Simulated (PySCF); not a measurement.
# What OLYP and PBE0 cost for C6H6

C6H6 (SMILES C=CC=C1C=C1) has 12 atoms, and is taken here as neutral and with spin multiplicity 1. An NMR calculation at the PBE0/pcSseg-1 level (132 basis functions) finished in 8.7 s in PySCF, on 1 thread of an Intel Xeon 6975P-C (Granite Rapids). Every run below took under a minute.

Neighbour distances: C–C 1.32 to 1.45 Å, C–H 1.06 to 1.08 Å. NMR calculations, computed with PySCF 2.14.0 (with in-house routines). Settings: pcSseg-1 (132 functions); density fitting. Hardware for each run: 1 thread of an Intel Xeon 6975P-C (Granite Rapids).
- OLYP: 11 s; mean C shielding 63.1 ppm, mean H shielding 25.41 ppm, HOMO–LUMO gap 2.76 eV
- PBE0 (also field gradients and a triplet excitation): 8.7 s; mean C shielding 60.8 ppm, mean H shielding 25.27 ppm, HOMO–LUMO gap 4.76 eV

No cost ratio is given, since the runs differ in settings.

Times are wall-clock times, each measured once on a shared host, where other jobs can slow it. Results belong to these settings; their convergence is not shown here.
